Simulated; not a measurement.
# What PBE and RPA@PBE cost for Cu5H6

Cu5H6 has 11 atoms, and is taken here as neutral and with spin multiplicity 2. A run at the RPA@PBE/def2-TZVP level (261 basis functions) took 33 s, on 4 threads of an AMD EPYC 7B13 (Zen 3), building on an earlier run. Every run below took under a minute.

Neighbour distances: Cu–Cu 2.36 to 3.17 Å, Cu–H 1.60 to 1.74 Å. Single points, computed with an electronic-structure code. Settings: unrestricted; no search from other starts. Each one ran with 4 threads of an AMD EPYC 7B13 (Zen 3).

| Method | Basis | Energy (hartree) | Correlation energy (hartree) | Dipole (D) | Wall time | Notes |
| --- | --- | --- | --- | --- | --- | --- |
| BLYP-D4 | def2-TZVP (261 functions) | −8206.80368 | – | – | 13 s | started from an earlier run |
| PBE-D4 | def2-TZVP (261 functions) | −8205.11396 | – | 0.23 | 13 s | started from an earlier run; also forces |
| r²SCAN-D4 | def2-TZVP (261 functions) | −8206.27262 | – | – | 26 s | started from an earlier run |
| HF | STO-3G (96 functions) | −8105.71218 | – | – | 28 s |  |
| PBE0-D4 | def2-TZVP (261 functions) | −8205.05339 | – | – | 26 s | started from an earlier run |
| r²SCANh-D4 | def2-TZVP (261 functions) | −8206.14141 | – | – | 32 s | started from an earlier run |
| MP2 | def2-TZVP (261 functions) | −8200.36592 | −2.28979 | – | 37 s | 45 frozen orbitals; started from an earlier run |
| RPA@PBE | def2-TZVP (261 functions) | −8200.78151 | −3.03815 | – | 33 s | 45 frozen orbitals; started from an earlier run |

No ratio to PBE-D4/def2-TZVP is drawn for the higher levels, since the runs differ in settings. ⟨S²⟩ of the unrestricted determinant reaches 7.02, against 0.75 for a pure spin state.

The RPA@PBE/def2-TZVP run was launched with `dft run in.yaml --threads 4 --pin off --events-out ev --progress --plain --max-ram 4787MiB`.

Each time is the wall time of a single run on a host shared with other jobs, which makes it rough. The program was a development build of December 2026, and later builds may differ in speed. The results hold for the settings shown, and need not be converged.
